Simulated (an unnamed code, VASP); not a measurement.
How long does r²SCAN take for LaFeSiH?

The system is a crystal of composition LaFeSiH. A relaxation of cell and atoms at the r²SCAN level (8 atoms, 8×8×4 k mesh) needed 4.9 min in the unnamed code, on 4 threads of an Arm Neoverse V2, building on an earlier run.

Starting cell: 8 atoms, space group P4/nmm, edges of 3.977, 3.977 and 8.155 Å, angles of 90°, 16.12 Å³ per atom. Relaxation of cell and atoms, computed with the unnamed code. Further output: populations. Settings: plane waves to 500 eV with PAW; an 8×8×4 k mesh; spin-polarised; started from an earlier run. r²SCAN took 4.9 min on 4 threads of an Arm Neoverse V2. Result: relaxed volume 16.47 Å³/atom, no gap.

Starting cell: 8 atoms, space group P4/nmm, edges of 4.026, 4.026 and 7.976 Å, angles of 90°, 16.16 Å³ per atom. Relaxation of cell and atoms, run with VASP 6.6.1. Settings: plane waves to 600 eV with PAW (Fe, H, La, Si); an 8×8×4 k mesh; no spin polarisation; PBE. Result: relaxed volume 16.02 Å³/atom, no gap.

The r²SCAN run was launched with:
    dft run input.yaml --threads 4 --pin off --max-ram 10240MiB --backend cpu --events-out ev --progress --plain --runs-dir out

Times are wall-clock times, each measured once on a host shared with other jobs, which makes it rough. The times of the unnamed code are those of a development build of December 2026. With spin, its times can include a search for a lower state. The results hold for the settings shown, and need not be converged.
